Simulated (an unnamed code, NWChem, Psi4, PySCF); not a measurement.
How long does CCSDT take for SiS?

SiS has 2 atoms, and is taken here with a charge of +1 and with spin multiplicity 2. A run at the CCSDT/def2-SVP level (36 basis functions) needed 62 s in the unnamed code, on 1 thread of an AMD EPYC.

Neighbour distances: Si–S 1.93 Å. Single points, computed with the unnamed code.

Method          Basis                     Energy (hartree)  Correlation energy (hartree)  Wall time  Hardware                         Notes
BLYP            cc-pVTZ (68 functions)    −687.35724        –                             6.0 s      1 thread, AMD EPYC               unrestricted
PBE             cc-pVTZ (68 functions)    −687.02816        –                             3.8 s      1 thread, AMD EPYC               unrestricted
B97M-V          cc-pVTZ (68 functions)    −687.16537        –                             14 s       1 thread, AMD EPYC               unrestricted
r²SCAN          cc-pVTZ (68 functions)    −687.28504        –                             11 s       1 thread, AMD EPYC               unrestricted; also forces
HF              cc-pVTZ (68 functions)    −686.16758        –                             7.0 s      1 thread, AMD EPYC               unrestricted
B3LYP           cc-pVTZ (68 functions)    −687.37562        –                             10 s       1 thread, AMD EPYC               unrestricted
PBE0            cc-pVTZ (68 functions)    −687.07705        –                             6.5 s      1 thread, AMD EPYC               unrestricted; also forces
ωB97M-V         cc-pVTZ (68 functions)    −687.30588        –                             33 s       1 thread, AMD EPYC               unrestricted; also forces
B2PLYP          cc-pVTZ (68 functions)    −687.09336        –                             24 s       1 thread, AMD EPYC               10 frozen orbitals; unrestricted
MP2             cc-pVDZ (36 functions)    −686.29540        −0.15704                      1.6 s      1 thread, AMD EPYC 7B13 (Zen 3)  10 frozen orbitals; unrestricted
RPA@PBE         cc-pVTZ (68 functions)    −686.54765        −0.42131                      6.5 s      1 thread, AMD EPYC               10 frozen orbitals; unrestricted
SC-NEVPT2(3,9)  cc-pVDZ (36 functions)    −686.31756        –                             10 s       1 thread, AMD EPYC               restricted open-shell; density fitting
CCSD(T)         def2-SVPD (51 functions)  −686.15144        −0.24733                      3.8 s      1 thread, AMD EPYC 7B13 (Zen 3)  no frozen orbitals; unrestricted; no search from other starts
CCSDT           def2-SVP (36 functions)   −686.11273        −0.19817                      62 s       1 thread, AMD EPYC               10 frozen orbitals; unrestricted; no search from other starts; also forces
CCSDT(Q)        6-31G (26 functions)      −686.14375        −0.12525                      6.0 s      1 thread, Arm Neoverse V1        10 frozen orbitals; unrestricted
CCSDTQ          6-31G (26 functions)      −686.14372        −0.12522                      35 s       1 thread, Arm Neoverse V1        10 frozen orbitals; unrestricted
full CI         6-31G (26 functions)      −686.14373        –                             52 s       1 thread, Arm Neoverse V1        10 frozen orbitals; restricted open-shell

No ratio to PBE/cc-pVTZ is drawn for the higher levels, because of different hardware or settings or searches for a lower state. Some correlated runs don't start from the lowest Hartree–Fock determinant. The T1 diagnostic reaches 0.067, so coupled cluster is less dependable here than usual.

Neighbour distances: Si–S 1.93 Å. Single points, run with Psi4 1.11. Settings: cc-pVTZ (68 functions); unrestricted. Hardware for each run: 1 thread of an Intel Xeon Platinum 8259CL (Cascade Lake).

Method      Energy (hartree)  Correlation energy (hartree)  Notes
PBE         −687.02815        –                             also forces
r²SCAN      −687.28504        –                             also forces
HF          −686.15029        –
HSE06       −687.11055        –                             also forces
DSD-PBEP86  −686.75915        –                             10 frozen orbitals; density fitting for correlation
MP2         −686.38410        −0.23381                      10 frozen orbitals
MP3         −686.40268        −0.25238                      10 frozen orbitals
CCSD(T)     −686.42378        −0.27349                      10 frozen orbitals

MP2 gives 85 % of the correlation energy of CCSD(T). The T1 diagnostic reaches 0.048, so coupled cluster is less dependable here than usual.

The geometry is the same as just above. Single points, computed with NWChem 7.3.0. Settings: cc-pVTZ (68 functions); unrestricted.

Method   Energy (hartree)  Correlation energy (hartree)  Hardware                                               Notes
PBE      −687.02815        –                             1 thread, AMD EPYC 9R14 (Zen 4)
r²SCAN   −687.28505        –                             1 thread, AMD EPYC 9R14 (Zen 4)
B3LYP    −687.37562        –                             1 thread, AMD EPYC 9R14 (Zen 4)
B2PLYP   −687.10143        –                             1 thread, Intel Xeon Platinum 8488C (Sapphire Rapids)  10 frozen orbitals
MP3      −686.40268        −0.25238                      1 thread, Intel Xeon Platinum 8488C (Sapphire Rapids)  10 frozen orbitals
CCSD(T)  −686.42378        −0.27349                      1 thread, AMD EPYC 9R14 (Zen 4)                        10 frozen orbitals

The geometry is the same as just above. Single points, run with PySCF 2.14.0. Settings: unrestricted.

Method   Basis                        Energy (hartree)  Correlation energy (hartree)  Hardware                   Notes
PBE      cc-pVTZ (68 functions)       −687.02815        –                             1 thread, Arm Neoverse V2
r²SCAN   cc-pVTZ (68 functions)       −687.28505        –                             1 thread, Arm Neoverse V2
PBE0     cc-pVTZ (68 functions)       −687.07707        –                             1 thread, Arm Neoverse V2
B2PLYP   cc-pVTZ (68 functions)       −687.10143        –                             1 thread, Arm Neoverse V2  10 frozen orbitals
MP2      ANO-RCC-VTZP (68 functions)  −688.07234        −0.23281                      1 thread, Arm Neoverse V1  10 frozen orbitals; sfX2C
CCSD(T)  cc-pVTZ (68 functions)       −686.42378        −0.27349                      1 thread, Arm Neoverse V2  10 frozen orbitals

The CCSDT/def2-SVP run was launched with:
    dft run in.yaml --threads 1 --pin off --events-out ev --progress --plain --max-ram 2393MiB

Times are wall-clock times, each measured once on a shared host, where other jobs can slow it. The unnamed code was a development build of December 2026, and later builds may differ in speed. Unless noted, its times include a search for a lower state from other starts. Results belong to these settings; their convergence is not shown here.
